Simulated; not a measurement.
# How long does PBE0 take for CH6FInSi?

CH6FInSi (SMILES [CH3][InH][SiH2]F) has 10 atoms, and is taken here as neutral and with spin multiplicity 3, which need not be its ground state. A run at the PBE0/def2-TZVPD level (230 basis functions) finished in 34 s, on 2 threads of an Intel Xeon at 2.5 GHz (Skylake/Cascade Lake). Every run below took under a minute.

Neighbour distances include: In–Si 2.59 Å, In–C 2.16 Å, Si–F 1.64 Å, In–H 1.74 Å. Single point, computed with an electronic-structure code. Settings: def2-TZVPD (230 functions); unrestricted; core potential. PBE0 took 34 s on 2 threads of an Intel Xeon at 2.5 GHz (Skylake/Cascade Lake). Result: energy −620.89784 hartree.

Another geometry was used too. Neighbour distances include: In–Si 2.61 Å, In–C 2.24 Å, Si–F 1.63 Å, In–H 1.79 Å. Single point, run with an electronic-structure code. Settings: def2-SVP (102 functions); unrestricted; no search from other starts; core potential. r²SCAN-D4 took 6.9 s on 2 threads of an Intel Xeon at 2.5 GHz (Skylake/Cascade Lake). Result: energy −620.85662 hartree.

The PBE0/def2-TZVPD run was launched with `dft run input.yaml --threads 2 --pin off --max-ram 4350MiB --events-out events.jsonl --progress --plain --runs-dir runs`.

Times are wall-clock times, each measured once on a host shared with other jobs, which makes it rough. The program was a development build of December 2026, and later builds may differ in speed. Unless noted, its times include a search for a lower state from other starts. Results belong to these settings; their convergence is not shown here.
